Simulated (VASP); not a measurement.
# The cost of calculations on IrSe2

The system is a crystal of composition IrSe2. A run at the r²SCAN level (3 atoms, 10×10×15 k mesh) finished in 19 min in VASP, with 1 MPI rank on an Intel Xeon (Emerald Rapids).

Starting cell: 3 atoms, space group P6/mmm, edges of 4.618, 4.618 and 2.892 Å, angles of 90°, 90° and 120°, 17.81 Å³ per atom. Relaxation of cell and atoms, run with VASP 6.6.1. Settings: plane waves to 600 eV with PAW (Ir, Se); a 12×12×16 k mesh; no spin polarisation. PBE took 4.3 min with 1 MPI rank on an AMD EPYC (Zen 5). Result: relaxed volume 17.83 Å³/atom, no gap.

Another cell: 3 atoms, edges of 5.041, 5.041 and 2.957 Å, angles of 90°, 90° and 120°, 21.70 Å³ per atom. Single point with forces and stress, computed with VASP 6.6.1. Settings: plane waves to 550 eV with PAW (Ir, Se); a 10×10×15 k mesh; no spin polarisation. r²SCAN took 19 min with 1 MPI rank on an Intel Xeon (Emerald Rapids). Result: no gap, pressure −14.8 GPa, largest force 0.161 eV/Å.

The time of r²SCAN includes a first step with PBE, which took 4.2 min.

Each step of the r²SCAN run was launched with `mpirun -np 1 vasp_std > vasp.out`.

Each time is the wall time of a single run on a shared host, where other jobs can slow it. Results belong to these settings; their convergence is not shown here.
